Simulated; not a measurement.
# Timings for NbAl31O48: PBE, HSE06 and more

The system is a supercell of composition NbAl31O48 with a charge of +2 per cell. A run at the HSE06 level (80 atoms, 1×1×1 k mesh) took 25 s, on one NVIDIA H100 GPU and 4 threads of an AMD EPYC 7R13 (Zen 3), building on an earlier run. Every run below took under a minute.

Cell: 80 atoms, edges of 10.361 Å, angles of 55.3°, 8.76 Å³ per atom. Single points with forces, run with an electronic-structure code. Settings: a 1×1×1 k mesh; no spin polarisation. Hardware for each run: one NVIDIA H100 GPU and 4 threads of an AMD EPYC 7R13 (Zen 3).

| Method | Basis | Gap (eV) | Largest force (eV/Å) | Wall time | Notes |
| --- | --- | --- | --- | --- | --- |
| PBE | PAW (an earlier set), 420 eV | 3.37 | 0.012 | 4.9 s | started from an earlier run |
| r²SCAN | PAW (an earlier set), 500 eV | 3.76 | 0.073 | 5.5 s |  |
| HSE06 | PAW (an earlier set), 420 eV | 4.92 | 0.393 | 25 s | started from an earlier run; also populations and analysis of states |

No ratio to PBE is drawn for r²SCAN or HSE06, since the runs differ in settings. The gap is 1.55 eV wider with HSE06 than with PBE.

Times are wall-clock times, each measured once on a shared host, where other jobs can slow it. Other jobs may have used the GPU too. The program was a development build of December 2026, and later builds may differ in speed. Gaps lie between the cell's highest filled and lowest empty level on the k mesh. The 1×1×1 mesh is coarse, and a denser one would cost more. The results hold for the settings shown, and need not be converged.
